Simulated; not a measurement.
How long does CCSD(T) take for C3H9AlSi?

C3H9AlSi (SMILES C=C(C)[SiH2][AlH2]) has 14 atoms, and is taken here as neutral and with spin multiplicity 1. A run at the CCSD(T)/def2-TZVPP level (303 basis functions) finished in 2.8 min, on 4 threads of an AMD EPYC 9R45 (Zen 5). Every run below took under five minutes.

Neighbour distances include: Al–Si 2.46 Å, Si–C 1.88 Å, C–C 1.33 to 1.50 Å, Si–H 1.49 to 1.50 Å. Single points, computed with an electronic-structure code. Each one ran with 4 threads of an AMD EPYC 9R45 (Zen 5).

Method     Basis                       Energy (hartree)  Correlation energy (hartree)  HOMO–LUMO gap (eV)  Dipole (D)  Wall time  Notes
LDA        def2-TZVPP (303 functions)  −648.30106        –                             3.08                –           0.70 s
revPBE-D4  def2-TZVPP (303 functions)  −651.55379        –                             3.26                –           1.0 s
B97M-V     def2-TZVPP (303 functions)  −651.54953        –                             3.51                –           3.8 s
r²SCAN-D4  def2-TZVPP (303 functions)  −651.54014        –                             3.65                0.67        2.0 s      also forces
BHLYP-D4   def2-TZVPP (303 functions)  −651.61007        –                             6.69                –           1.6 s
HSE06-D4   def2-TZVPP (303 functions)  −651.26988        –                             4.23                –           1.6 s
PBE0-D4    def2-TZVPP (303 functions)  −651.29107        –                             4.99                –           1.5 s
B2PLYP     def2-TZVPP (303 functions)  −651.31415        –                             –                   –           2.8 s      13 frozen orbitals
MP2        def2-QZVPP (581 functions)  −650.48957        −0.75238                      –                   –           12 s       13 frozen orbitals
RPA@PBE    def2-TZVPP (303 functions)  −650.92487        −1.26958                      –                   –           2.5 s      13 frozen orbitals
CCSD(T)    def2-TZVPP (303 functions)  −650.51942        −0.80350                      –                   –           2.8 min    13 frozen orbitals

With matching settings and hardware, B2PLYP/def2-TZVPP took about 2.8 times as long as revPBE-D4/def2-TZVPP, RPA@PBE/def2-TZVPP about 2.5 times and CCSD(T)/def2-TZVPP about 170 times. No ratio to revPBE-D4/def2-TZVPP is drawn for r²SCAN-D4/def2-TZVPP or MP2/def2-QZVPP, since the runs differ in settings.

The CCSD(T)/def2-TZVPP run was launched with:
    dft run in.yaml --threads 4 --pin off --events-out ev --progress --plain --max-ram 10444MiB

Times are wall-clock times, each measured once on a host shared with other jobs, which makes it rough. The times of the program are those of a development build of December 2026. Unless noted, its times include a search for a lower state from other starts. The results hold for the settings shown, and need not be converged.
